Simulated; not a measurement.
LiGe: results and run times by method

LiGe has 2 atoms, and is taken here with a charge of −1 and with spin multiplicity 3, which need not be its ground state. A run at the CCSDT(Q)/aug-cc-pVDZ level (59 basis functions) finished in 52 s, on 1 thread of an Arm Neoverse V2.

Neighbour distances: Li–Ge 2.50 Å. Single points, run with an electronic-structure code. Each run used 1 thread of an Arm Neoverse V2.

Method               Basis                       Energy (hartree)  Correlation energy (hartree)  Wall time  Notes
PBE                  aug-cc-pVDZ (59 functions)  −2084.13473       –                             15 s       unrestricted
revPBE               aug-cc-pVDZ (59 functions)  −2084.31523       –                             18 s       unrestricted
B97M-V               aug-cc-pVDZ (59 functions)  −2084.09353       –                             76 s       unrestricted
r²SCAN               aug-cc-pVDZ (59 functions)  −2084.45534       –                             41 s       unrestricted; also forces
HF                   aug-cc-pVDZ (59 functions)  −2082.79195       –                             4.8 s      unrestricted
B3LYP                aug-cc-pVDZ (59 functions)  −2084.52391       –                             21 s       unrestricted
PBE0                 aug-cc-pVDZ (59 functions)  −2084.19138       –                             17 s       unrestricted; also forces
ωB97M-V              aug-cc-pVDZ (59 functions)  −2084.34089       –                             43 s       unrestricted; also forces
B2PLYP               aug-cc-pVDZ (59 functions)  −2084.03459       –                             19 s       15 frozen orbitals; unrestricted
MP2                  aug-cc-pVDZ (59 functions)  −2082.86171       −0.11156                      6.0 s      9 frozen orbitals; restricted open-shell
RPA@PBE              aug-cc-pVDZ (59 functions)  −2082.92053       −0.15948                      22 s       15 frozen orbitals; unrestricted
FIC-NEVPT4(SD)(6,7)  def2-mTZVP (44 functions)   −2082.87160       –                             4.5 s      frozen core; restricted open-shell
CCSD(T)              aug-cc-pVDZ (59 functions)  −2082.87272       −0.08076                      23 s       15 frozen orbitals; unrestricted; also forces
CCSDT(Q)             aug-cc-pVDZ (59 functions)  −2082.87483       −0.08287                      52 s       15 frozen orbitals; unrestricted

No ratio to PBE/aug-cc-pVDZ is drawn for the higher levels, because of different settings or searches for a lower state. The highest filled level lies above zero in at least one run, where the extra charge is then held only by the finite basis. ⟨S²⟩ of the unrestricted determinant reaches 2.94, against 2.00 for a pure spin state. CCSDT(Q)/aug-cc-pVDZ lies 2.11 millihartree below CCSD(T)/aug-cc-pVDZ. The T1 diagnostic reaches 0.090, so coupled cluster is less dependable here than usual.

The CCSDT(Q)/aug-cc-pVDZ run was launched with:
    dft run in.yaml --threads 1 --pin off --events-out ev --progress --plain --max-ram 2393MiB

Each time is the wall time of a single run on a shared host, where other jobs can slow it. The times of the program are those of a development build of December 2026. Unless noted, its times include a search for a lower state from other starts. Results belong to these settings; their convergence is not shown here.
